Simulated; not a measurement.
# How long does B2PLYP take for C4FeO4?

C4FeO4 has 9 atoms, and is taken here with a charge of −1 and with spin multiplicity 2. A run at the B2PLYP/def2-TZVPPD level took 2.6 min, on 8 threads of an AMD EPYC (Zen 3). Every run below took under ten minutes.

Neighbour distances: Fe–C 1.76 to 1.78 Å, C–O 1.16 Å. Single points, run with an electronic-structure code. Settings: def2-TZVPPD; unrestricted. Hardware for each run: 8 threads of an AMD EPYC (Zen 3).

| Method | Energy (hartree) | Wall time | Notes |
| --- | --- | --- | --- |
| LDA | −1711.52173 | 25 s |  |
| PBE-D4 | −1716.73618 | 55 s |  |
| r²SCAN-D4 | −1717.17500 | 52 s |  |
| B3LYP-D4 | −1717.41781 | 83 s |  |
| PBE0-D4 | −1716.63539 | 93 s |  |
| ωB97M-V | −1717.16493 | 5.1 min |  |
| B2PLYP | −1716.96362 | 2.6 min | 13 frozen orbitals |

No ratio to PBE-D4 is drawn for the higher levels, because of searches for a lower state. ⟨S²⟩ of the unrestricted determinant reaches 1.26, against 0.75 for a pure spin state.

The B2PLYP run was launched with `dft run input.yaml --threads 8 --pin off --max-ram 22528MiB --backend cpu --events-out ev --progress --plain --runs-dir out`.

Each time is the wall time of a single run on a shared host, where other jobs can slow it. The program was a development build of December 2026, and later builds may differ in speed. Unless noted, its times include a search for a lower state from other starts. The results hold for the settings shown, and need not be converged.
